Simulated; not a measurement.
# In7 at 3 levels of theory: results, times and hardware

In7 has 7 atoms, and is taken here as neutral and with spin multiplicity 2. A run at the PBE0-D4/def2-SVP level (182 basis functions) finished in 9.0 s, on 4 threads of an AMD EPYC 9R45 (Zen 5).

Neighbour distances: In–In 2.94 to 3.22 Å. Single points, run with an electronic-structure code. Settings: def2-SVP (182 functions); unrestricted; no search from other starts; core potential. Hardware for each run: 4 threads of an AMD EPYC 9R45 (Zen 5).
- PBE-D4 (started from an earlier run): 3.0 s; energy −1331.21358 hartree
- B97M-V (started from an earlier run): 13 s; energy −1331.15411 hartree
- PBE0-D4: 9.0 s; energy −1331.17349 hartree

No ratio to PBE-D4 is drawn for B97M-V or PBE0-D4, because of different settings or a start from an earlier run.

The PBE0-D4 run was launched with `dft run in.yaml --threads 4 --pin off --events-out ev --progress --plain --max-ram 4787MiB`.

Times are wall-clock times, each measured once on a shared host, where other jobs can slow it. The times of the program are those of a development build of December 2026. Results belong to these settings; their convergence is not shown here.
